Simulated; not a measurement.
# What PBE and RPA@PBE cost for Mg6N3

Mg6N3 has 9 atoms, and is taken here as neutral and with spin multiplicity 2. A run at the RPA@PBE/def2-TZVP level (285 basis functions) needed 22 s, on 4 threads of an Intel Xeon Platinum 8488C (Sapphire Rapids), building on an earlier run. Every run below took under five minutes.

Neighbour distances: Mg–Mg 2.96 to 3.50 Å, Mg–N 1.94 to 2.31 Å, N–N 1.23 Å. Single points, computed with an electronic-structure code. Settings: def2-TZVP (285 functions); unrestricted; no search from other starts; started from an earlier run.

| Method | Energy (hartree) | Correlation energy (hartree) | Dipole (D) | Wall time | Hardware | Notes |
| --- | --- | --- | --- | --- | --- | --- |
| PBE-D4 | −1363.93134 | – | 0.78 | 10 s | 4 threads, Intel Xeon Platinum 8488C (Sapphire Rapids) | also forces |
| r²SCAN-D4 | −1364.58926 | – | – | 16 s | 4 threads, Intel Xeon Platinum 8488C (Sapphire Rapids) |  |
| HF | −1361.05996 | – | – | 72 s | 4 threads, Intel Xeon Platinum 8488C (Sapphire Rapids) |  |
| B3LYP-D4 | −1364.94253 | – | – | 25 s | 4 threads, Intel Xeon Platinum 8488C (Sapphire Rapids) |  |
| PBE0-D4 | −1364.00727 | – | – | 32 s | 4 threads, Intel Xeon Platinum 8488C (Sapphire Rapids) |  |
| MP2 | −1362.80830 | −1.74830 | – | 21 s | 4 threads, Intel Xeon Platinum 8488C (Sapphire Rapids) | 9 frozen orbitals |
| MP2 | −1362.80457 | −1.74675 | – | 15 s | 1 × NVIDIA H100 + 2 threads, AMD EPYC 7R13 (Zen 3) | 9 frozen orbitals |
| RPA@PBE | −1363.70634 | −2.79056 | – | 22 s | 4 threads, Intel Xeon Platinum 8488C (Sapphire Rapids) | 9 frozen orbitals |

No ratio to PBE-D4 is drawn for the higher levels, since the runs differ in hardware or settings. Some correlated runs don't start from the lowest Hartree–Fock determinant. ⟨S²⟩ of the unrestricted determinant reaches 3.41, against 0.75 for a pure spin state.

The RPA@PBE run was launched with `dft run in.yaml --threads 4 --pin off --events-out ev --progress --plain --max-ram 4787MiB`.

Times are wall-clock times, each measured once on a host shared with other jobs, which makes it rough. Other jobs may have used the GPU too. The times of the program are those of a development build of December 2026. Unless noted, its times include a search for a lower state from other starts. The results hold for the settings shown, and need not be converged.
